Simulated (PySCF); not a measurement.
# C4H14BNSi at 2 levels of theory: results, times and hardware

C4H14BNSi (SMILES CB(C)[SiH2]N(C)C) has 21 atoms, and is taken here as neutral and with spin multiplicity 1. An NMR calculation at the PBE0/pcSseg-1 level (196 basis functions) finished in 79 s in PySCF, on 1 thread of an Arm Neoverse N1. Every run below took under five minutes.

Neighbour distances include: Si–N 1.75 Å, B–Si 2.03 Å, C–N 1.44 Å, B–C 1.56 to 1.57 Å. NMR calculations, run with PySCF 2.14.0 (with in-house routines). Settings: pcSseg-1 (196 functions); density fitting. Each run used 1 thread of an Arm Neoverse N1.
- KT2: 70 s; mean C shielding 150.0 ppm, mean H shielding 28.78 ppm, HOMO–LUMO gap 2.63 eV
- PBE0 (also field gradients, a triplet excitation and fields on a grid): 79 s; mean C shielding 152.1 ppm, mean H shielding 28.95 ppm, HOMO–LUMO gap 4.82 eV

No ratio is drawn from the two times, since the runs differ in settings.

Each time is the wall time of a single run on a host shared with other jobs, which makes it rough. The results hold for the settings shown, and need not be converged.
